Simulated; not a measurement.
# BN at 3 levels of theory: results, times and hardware

The system is a periodic cell of composition BN. A run at the HSE06 level (128 atoms, 1×1×1 shifted k mesh) finished in 33 s, on one NVIDIA H100 GPU and 4 threads of an AMD EPYC 7R13 (Zen 3).

Cell: 128 atoms, space group F-43m, edges of 10.251 Å, angles of 60°, 5.95 Å³ per atom. Single points with forces, run with an electronic-structure code. Settings: a 1×1×1 shifted k mesh; no spin polarisation. Each run used one NVIDIA H100 GPU and 4 threads of an AMD EPYC 7R13 (Zen 3).
- PBE (plane waves to 420 eV with PAW (an earlier set)): 4.4 s; gap 4.88 eV, largest force 0.041 eV/Å
- r²SCAN (plane waves to 500 eV with PAW (an earlier set); also stress): 4.5 s; gap 5.41 eV, pressure −4.5 GPa, largest force 0.040 eV/Å
- HSE06 (plane waves to 420 eV with PAW (an earlier set); also stress): 33 s; gap 6.25 eV, pressure −8.8 GPa, largest force 0.041 eV/Å

No ratio to PBE is drawn for r²SCAN or HSE06, since the runs differ in settings. The gap is 1.37 eV wider with HSE06 than with PBE.

Each time is the wall time of a single run on a shared host, where other jobs can slow it. Other jobs may have used the GPU too. The times of the program are those of a development build of December 2026. Gaps are read on the k mesh, which can miss the band edges. The 1×1×1 mesh is coarse, and a denser one would cost more. Results belong to these settings; their convergence is not shown here.
